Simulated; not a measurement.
What PBE and HSE06 cost for Ga12NO18

The system is a supercell of composition Ga12NO18. A run at the HSE06 level (31 atoms, 1×1×1 shifted k mesh) took 49 s, on 8 threads of an Intel Xeon Platinum 8375C (Ice Lake).

Cell: 31 atoms, edges of 9.250, 5.877 and 6.416 Å, angles of 103.3°, 103.9° and 90°, 10.61 Å³ per atom. Single points with forces, run with an electronic-structure code. Settings: spin-polarised; total moment held. Each run used 8 threads of an Intel Xeon Platinum 8375C (Ice Lake).

Method  Basis                         k mesh         Gap (eV)  Largest force (eV/Å)  Net moment (μB)  Wall time
LDA     PAW (an earlier set), 420 eV  1×1×1 shifted  0.92      0.602                 1.00             2.8 s
PBE     PAW (an earlier set), 420 eV  2×2×2 shifted  1.20      0.058                 1.00             8.3 s
r²SCAN  PAW (an earlier set), 500 eV  1×1×1 shifted  2.00      0.238                 1.00             6.2 s
HSE06   PAW (an earlier set), 420 eV  1×1×1 shifted  3.25      0.834                 1.00             49 s

No ratio to PBE is drawn for r²SCAN or HSE06, since the runs differ in settings. The gap is 2.33 eV wider with HSE06 than with LDA. At one k point in this cell, the results of HSE06 may be off.

The HSE06 run was launched with:
    dft run input.yaml --threads 8 --pin off --max-ram 19783MiB --backend cpu --events-out ev --progress --plain --runs-dir out

Times are wall-clock times, each measured once on a host shared with other jobs, which makes it rough. The times of the program are those of a development build of December 2026. With spin, its times can include a search for a lower state. Gaps lie between the cell's highest filled and lowest empty level on the k mesh. The 1×1×1 mesh is coarse, and a denser one would cost more. The results hold for the settings shown, and need not be converged.
